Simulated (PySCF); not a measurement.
# What KT2 and PBE0 cost for C5H7B2NO3

C5H7B2NO3 (SMILES COc1cc(B(O)O)cbn1) has 18 atoms, and is taken here as neutral and with spin multiplicity 1. A run at the PBE0/def2-SVP level (189 basis functions) needed 8.7 s in PySCF, on 1 thread of an AMD EPYC 9R45 (Zen 5). Every run below took under a minute.

Neighbour distances include: C–O 1.35 to 1.41 Å, C–N 1.32 Å, B–O 1.35 to 1.36 Å, C–C 1.40 to 1.41 Å. Single point, computed with PySCF 2.14.0 (with in-house routines). Settings: def2-SVP (189 functions); density fitting. PBE0 took 8.7 s on 1 thread of an AMD EPYC 9R45 (Zen 5). Result: energy −523.97733 hartree, HOMO–LUMO gap 4.56 eV, dipole 0.63 D.

The geometry is the same as above. NMR calculation, computed with PySCF 2.14.0 (with in-house routines). Settings: 6-31G* (168 functions); density fitting. KT2 took 28 s on 1 thread of an AMD EPYC 9R45 (Zen 5). Result: mean C shielding 91.5 ppm, mean H shielding 28.03 ppm, HOMO–LUMO gap 2.60 eV.

Times are wall-clock times, each measured once on a host shared with other jobs, which makes it rough. The results hold for the settings shown, and need not be converged.
